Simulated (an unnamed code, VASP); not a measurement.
# Nb4 at 2 levels of theory: results, times and hardware

The system is a slab of composition Nb4. A run at the r²SCAN+rVV10 level (4 atoms, 14×14×1 k mesh) needed 25 s in the unnamed code, on 4 threads of an Intel Xeon Platinum 8488C (Sapphire Rapids).

Starting cell: 4 atoms, edges of 3.311, 3.311 and 19.967 Å, angles of 90°. Relaxation of the atoms, run with VASP 6.6.1. Settings: plane waves to 450 eV with PAW (Nb_sv); a 10×10×1 k mesh; no spin polarisation; PBE. Result: no gap.

Another structure of this composition: 4 atoms, edges of 2.854, 2.854 and 28.603 Å, angles of 90°, 90° and 109.5°. Single point with forces and fields on a grid, run with the unnamed code. Settings: plane waves to 500 eV with PAW (an earlier set); a 14×14×1 k mesh; no spin polarisation. r²SCAN+rVV10 took 25 s on 4 threads of an Intel Xeon Platinum 8488C (Sapphire Rapids). Result: no gap, largest force 0.221 eV/Å.

The r²SCAN+rVV10 run was launched with `dft run input.yaml --threads 4 --pin off --max-ram 11264MiB --backend cpu --events-out ev --progress --plain --runs-dir out`.

Times are wall-clock times, each measured once on a host shared with other jobs, which makes it rough. The unnamed code was a development build of December 2026, and later builds may differ in speed. The results hold for the settings shown, and need not be converged.
